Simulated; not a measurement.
# What PBE and r²SCAN cost for HfH3F

The system is a crystal of composition HfH3F. A run at the r²SCAN level (5 atoms, 8×6×6 k mesh) needed 17 s, on 1 thread of an AMD EPYC 7R43 (Zen 3).

Cell: 5 atoms, space group Amm2, edges of 3.413, 3.769 and 3.769 Å, angles of 102°, 90° and 90°, 9.48 Å³ per atom. Single points with forces and stress, run with an electronic-structure code. Settings: an 8×6×6 k mesh; no spin polarisation. Each one ran with 1 thread of an AMD EPYC 7R43 (Zen 3).
- PBE (plane waves to 420 eV with PAW; also bands on a path, DOS, Bader charges and populations): 1.9 min; gap 2.53 eV, pressure 0.0 GPa, largest force 0.005 eV/Å
- r²SCAN (plane waves to 500 eV with PAW): 17 s; gap 2.95 eV, pressure −3.0 GPa, largest force 0.178 eV/Å

No ratio is drawn from the two times, since the runs differ in settings.

The r²SCAN run was launched with `dft run input.yaml --threads 1 --pin off --max-ram 2560MiB --backend cpu --events-out ev --progress --plain --runs-dir out`.

Times are wall-clock times, each measured once on a host shared with other jobs, which makes it rough. The times of the program are those of a development build of December 2026. Gaps are read on the k mesh, which can miss the band edges. Results belong to these settings; their convergence is not shown here.
